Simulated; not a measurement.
# CH4BFN2: results and run times by method

CH4BFN2 has 9 atoms, and is taken here with a charge of +1 and with spin multiplicity 2. A run at the CCSD(T)/cc-pVDZ level (90 basis functions) needed 1.9 min, on 1 thread of an Arm Neoverse V2.

Neighbour distances include: B–F 1.32 Å, C–N 1.46 Å, B–N 1.43 Å, B–C 2.00 Å. Single points, computed with an electronic-structure code. Settings: cc-pVDZ (90 functions); unrestricted. Hardware for each run: 1 thread of an Arm Neoverse V2.

| Method | Energy (hartree) | Correlation energy (hartree) | Wall time | Notes |
| --- | --- | --- | --- | --- |
| PBE | −274.15284 | – | 17 s |  |
| revPBE | −274.38464 | – | 16 s |  |
| r²SCAN | −274.32671 | – | 38 s |  |
| HF | −273.01191 | – | 5.4 s |  |
| B3LYP | −274.46470 | – | 31 s |  |
| PBE0 | −274.16630 | – | 18 s |  |
| ωB97M-V | −274.36934 | – | 2.8 min |  |
| B2PLYP | −274.21050 | – | 46 s | 5 frozen orbitals |
| MP2 | −273.70157 | −0.68966 | 5.4 s | 5 frozen orbitals |
| RPA@PBE | −274.07675 | −1.12318 | 30 s | 5 frozen orbitals |
| CCSD(T) | −273.76532 | −0.75341 | 1.9 min | 5 frozen orbitals |

No ratio to PBE is drawn for the higher levels, because of different settings or searches for a lower state. MP2 gives 92 % of the correlation energy of CCSD(T). The T1 diagnostic reaches 0.063, so coupled cluster is less dependable here than usual.

The CCSD(T) run was launched with `dft run molecule.yaml --threads 1 --pin off --max-ram 2610MiB --events-out events.jsonl --progress --plain --runs-dir runs`.

Times are wall-clock times, each measured once on a shared host, where other jobs can slow it. The times of the program are those of a development build of December 2026. Unless noted, its times include a search for a lower state from other starts. Results belong to these settings; their convergence is not shown here.
